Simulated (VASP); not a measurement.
# Fe2InH3 at 2 levels of theory: results, times and hardware

The system is a crystal of composition Fe2InH3. A run at the r²SCAN level (6 atoms, 6×6×12 k mesh) took 11 min in VASP, with 1 MPI rank on an AMD EPYC (Zen 5).

Cell: 6 atoms, space group P6/mmm, edges of 4.884, 4.884 and 2.609 Å, angles of 90°, 90° and 120°, 8.98 Å³ per atom. Single points with forces, stress and populations, computed with VASP 6.6.1. Settings: a 6×6×12 k mesh; spin-polarised.
- PBE (plane waves to 600 eV with PAW (Fe, H, In_d)): 3.0 min with 1 MPI rank on an Intel Xeon; no gap, pressure 0.0 GPa, net moment 4.50 μB
- r²SCAN (plane waves to 660 eV with PAW (Fe, H, In_d)): 11 min with 1 MPI rank on an AMD EPYC (Zen 5); no gap, pressure 1.8 GPa, net moment 5.16 μB

No cost ratio is given, since the runs differ in hardware and settings. The time of r²SCAN includes a first step with PBE, which took 2.6 min.

Each step of the r²SCAN run was launched with `mpirun -np 1 vasp_std > vasp.out`.

Each time is the wall time of a single run on a shared host, where other jobs can slow it. The results hold for the settings shown, and need not be converged.
